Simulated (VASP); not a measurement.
PdBrCl at 2 levels of theory: results, times and hardware

The system is a slab of composition PdBrCl. A run at the r²SCAN level (3 atoms, 15×15×1 k mesh) took 10 min in VASP, with 1 MPI rank on an AMD EPYC (Zen 5).

Cell: 3 atoms, edges of 3.688, 3.688 and 32.000 Å, angles of 90°, 90° and 120°. Single points with forces and stress, run with VASP 6.6.1. Settings: a 15×15×1 k mesh; no spin polarisation. Each one ran with 1 MPI rank on an AMD EPYC (Zen 5).

Method      Basis                     Gap (eV)  Largest force (eV/Å)  Wall time  Notes
PBE-D3(BJ)  PAW (Br, Cl, Pd), 400 eV  none      0.007                 2.5 min
r²SCAN      PAW (Br, Cl, Pd), 440 eV  none      0.011                 10 min     also fields on a grid

No cost ratio is given, since the runs differ in settings. The time of r²SCAN includes a first step with PBE, which took 2.9 min.

Each step of the r²SCAN run was launched with:
    mpirun -np 1 vasp_std > vasp.out

Each time is the wall time of a single run on a shared host, where other jobs can slow it. The results hold for the settings shown, and need not be converged.
